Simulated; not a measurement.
# How long does r²SCAN take for Rb3Tl?

The system is a crystal of composition Rb3Tl. A run at the r²SCAN level (4 atoms, 6×6×6 k mesh) needed 80 s, on 1 thread of an Arm Neoverse N1. Every run below took under five minutes.

Cell: 4 atoms, space group I4/mmm, edges of 6.211, 6.211 and 7.685 Å, angles of 113.8°, 113.8° and 90°, 60.82 Å³ per atom. Single points with forces, stress, Bader charges and fields on a grid, run with an electronic-structure code. Settings: plane waves to 500 eV with PAW; a 6×6×6 k mesh; no spin polarisation. Hardware for each run: 1 thread of an Arm Neoverse N1.

| Method | Gap (eV) | Pressure (GPa) | Wall time |
| --- | --- | --- | --- |
| PBEsol | none | −0.4 | 49 s |
| r²SCAN | none | −0.3 | 80 s |

No cost ratio is given, since the runs differ in settings.

The r²SCAN run was launched with `dft run input.yaml --threads 1 --pin off --max-ram 2560MiB --backend cpu --events-out ev --progress --plain --runs-dir out`.

Times are wall-clock times, each measured once on a host shared with other jobs, which makes it rough. The times of the program are those of a development build of December 2026. The results hold for the settings shown, and need not be converged.
